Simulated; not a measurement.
# How long does CCSD(T) take for C5H5BrN2?

C5H5BrN2 (SMILES C=Cc1[nH]cnc1Br) has 13 atoms, and is taken here as neutral and with spin multiplicity 1. A run at the CCSD(T)/def2-SVP level (155 basis functions) finished in 2.7 min, on 2 threads of an Intel Xeon at 2.5 GHz (Skylake/Cascade Lake).

Neighbour distances include: C–Br 1.87 Å, C–N 1.32 to 1.38 Å, C–C 1.35 to 1.44 Å, N–H 1.01 Å. Single points, computed with an electronic-structure code. Each one ran with 2 threads of an Intel Xeon at 2.5 GHz (Skylake/Cascade Lake).

| Method | Basis | Energy (hartree) | Correlation energy (hartree) | Wall time | Notes |
| --- | --- | --- | --- | --- | --- |
| MP2 | def2-TZVPP (335 functions) | −2875.11318 | −1.47020 | 52 s | 16 frozen orbitals |
| CCSD(T) | def2-SVP (155 functions) | −2874.28382 | −1.29327 | 2.7 min | 16 frozen orbitals |

No cost ratio is given, since the runs differ in settings.

Another geometry was used too. Neighbour distances include: C–Br 1.87 Å, C–N 1.30 to 1.37 Å, C–C 1.33 to 1.44 Å, N–H 1.01 Å. Single point, computed with an electronic-structure code. Settings: def2-SVP (155 functions); no search from other starts. r²SCAN-D4 took 2.8 s on 4 threads of an Arm Neoverse V1. Result: energy −2876.46747 hartree.

The CCSD(T)/def2-SVP run was launched with `dft run input.yaml --threads 2 --pin off --max-ram 5220MiB --events-out events.jsonl --progress --plain --runs-dir runs`.

Times are wall-clock times, each measured once on a shared host, where other jobs can slow it. The program was a development build of December 2026, and later builds may differ in speed. Unless noted, its times include a search for a lower state from other starts. Results belong to these settings; their convergence is not shown here.
